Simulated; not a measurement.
# How long does RPA@PBE take for NbB?

NbB has 2 atoms, and is taken here with a charge of +1 and with spin multiplicity 4, which need not be its ground state. A run at the RPA@PBE/def2-SVP level (45 basis functions) needed 13 s, on 1 thread of an AMD EPYC 7R13 (Zen 3). Every run below took under a minute.

Neighbour distances: Nb–B 1.98 Å. Single points, computed with an electronic-structure code. Settings: def2-SVP (45 functions); unrestricted; core potential. Each one ran with 1 thread of an AMD EPYC 7R13 (Zen 3).

| Method | Energy (hartree) | Correlation energy (hartree) | Wall time | Notes |
| --- | --- | --- | --- | --- |
| PBE | −81.26630 | – | 9.5 s |  |
| r²SCAN | −81.29778 | – | 34 s | also forces |
| HF | −80.61482 | – | 3.0 s |  |
| B3LYP | −81.30774 | – | 4.7 s |  |
| BHLYP | −81.17667 | – | 4.8 s |  |
| ωB97M-V | −81.18541 | – | 13 s | also forces |
| B2PLYP | −81.08576 | – | 8.5 s | 5 frozen orbitals |
| RPA@PBE | −80.84715 | −0.27410 | 13 s | 5 frozen orbitals |

No ratio to PBE is drawn for the higher levels, because of different settings or searches for a lower state. ⟨S²⟩ of the unrestricted determinant reaches 4.64, against 3.75 for a pure spin state.

The RPA@PBE run was launched with `dft run in.yaml --threads 1 --pin off --events-out ev --progress --plain --max-ram 4096MiB --backend cpu`.

Times are wall-clock times, each measured once on a shared host, where other jobs can slow it. The times of the program are those of a development build of December 2026. Unless noted, its times include a search for a lower state from other starts. Results belong to these settings; their convergence is not shown here.
